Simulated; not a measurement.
# Timings for C2H6Te2: PBE, CCSD(T) and more

C2H6Te2 has 10 atoms, and is taken here with a charge of +1 and with spin multiplicity 2. A run at the CCSD(T)/def2-SVP level (110 basis functions) finished in 56 s, on 4 threads of an Arm Neoverse V2, building on an earlier run. Every run below took under a minute.

Neighbour distances: Te–Te 2.71 Å, C–Te 2.18 Å, C–H 1.10 Å. Single points, computed with an electronic-structure code. Settings: unrestricted; no search from other starts; core potential; started from an earlier run. Each run used 4 threads of an Arm Neoverse V2.

| Method | Basis | Energy (hartree) | Correlation energy (hartree) | Wall time | Notes |
| --- | --- | --- | --- | --- | --- |
| PBE-D4 | def2-TZVP (198 functions) | −615.52696 | – | 3.1 s |  |
| r²SCAN-D4 | def2-TZVP (198 functions) | −615.80077 | – | 8.5 s |  |
| PBE0-D4 | def2-TZVP (198 functions) | −615.56630 | – | 11 s |  |
| CCSD(T) | def2-SVP (110 functions) | −613.48225 | −0.57774 | 56 s | 10 frozen orbitals |

No ratio to PBE-D4/def2-TZVP is drawn for r²SCAN-D4/def2-TZVP, PBE0-D4/def2-TZVP or CCSD(T)/def2-SVP, because of different settings or a start from an earlier run.

The CCSD(T)/def2-SVP run was launched with `dft run in.yaml --threads 4 --pin off --events-out ev --progress --plain --max-ram 3916MiB`.

Each time is the wall time of a single run on a host shared with other jobs, which makes it rough. The program was a development build of December 2026, and later builds may differ in speed. The results hold for the settings shown, and need not be converged.
